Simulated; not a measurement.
# How long does CCSD(T) take for CH3BSSi?

CH3BSSi has 7 atoms, and is taken here as neutral and with spin multiplicity 1. A run at the CCSD(T)/def2-TZVPP level (188 basis functions) needed 18 s, on 2 threads of an Intel Xeon 6975P-C (Granite Rapids). Every run below took under a minute.

Neighbour distances include: B–S 1.75 Å, Si–C 1.77 Å, B–C 1.34 Å, S–H 1.36 to 1.37 Å. Single points, computed with an electronic-structure code. Settings: def2-TZVPP (188 functions). Hardware for each run: 2 threads of an Intel Xeon 6975P-C (Granite Rapids).
- PBE-D4: 1.4 s; energy −751.91419 hartree
- r²SCAN-D4: 2.4 s; energy −752.21939 hartree
- B3LYP-D4: 1.6 s; energy −752.36943 hartree
- PBE0-D4: 1.9 s; energy −751.96794 hartree, HOMO–LUMO gap 3.33 eV
- ωB97M-V: 5.0 s; energy −752.23254 hartree
- CCSD(T) (12 frozen orbitals): 18 s; energy −751.22837 hartree, correlation energy −0.62040 hartree

On like hardware and at like settings, r²SCAN-D4 took about 1.7 times as long as PBE-D4, ωB97M-V about 3.6 times and CCSD(T) about 13 times.

The CCSD(T) run was launched with `dft run in.yaml --threads 2 --pin off --events-out ev --progress --plain --max-ram 4352MiB`.

Times are wall-clock times, each measured once on a host shared with other jobs, which makes it rough. The times of the program are those of a development build of December 2026. Unless noted, its times include a search for a lower state from other starts. The results hold for the settings shown, and need not be converged.
